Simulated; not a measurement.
# What PBE and MP2 cost for CdH

CdH (SMILES [CdH]) has 2 atoms, and is taken here as neutral and with spin multiplicity 2. A geometry optimisation at the MP2/aug-cc-pVTZ-PP-on-Cd_aug-cc-pVTZ level (111 basis functions) needed 7.1 s, on 4 threads of an Arm Neoverse V1. Every run below took under a minute.

Neighbour distances at the start: Cd–H 1.76 Å. Geometry optimisations, computed with an electronic-structure code. Settings: aug-cc-pVTZ-PP-on-Cd_aug-cc-pVTZ (111 functions); unrestricted; core potential. Each run used 4 threads of an Arm Neoverse V1.

| Method | Energy (hartree) | Correlation energy (hartree) | Dipole (D) | Wall time | Notes |
| --- | --- | --- | --- | --- | --- |
| LDA | −167.96167 | – | 0.45 | 2.5 s |  |
| PBE | −168.27210 | – | 0.61 | 3.1 s |  |
| r²SCAN | −168.32612 | – | 0.65 | 6.5 s |  |
| HF | −167.36291 | – | 0.97 | 2.0 s |  |
| B3LYP | −168.33368 | – | 0.73 | 3.9 s |  |
| PBE0 | −168.26156 | – | 0.70 | 3.6 s |  |
| ωB97X-V | −168.23474 | – | 0.79 | 10 s |  |
| B2PLYP | −168.11590 | – | – | 12 s | 4 frozen orbitals |
| MP2 | −167.83169 | −0.46922 | – | 7.1 s | 4 frozen orbitals |

No ratio to PBE is drawn for the higher levels, because of possibly different numbers of steps.

The MP2 run was launched with `dft run input.yaml --threads 4 --pin off --max-ram 6144MiB --backend cpu --events-out ev --progress --plain --runs-dir out`.

Times are wall-clock times, each measured once on a host shared with other jobs, which makes it rough. The times of the program are those of a development build of December 2026. Unless noted, its times include a search for a lower state from other starts. The results hold for the settings shown, and need not be converged.
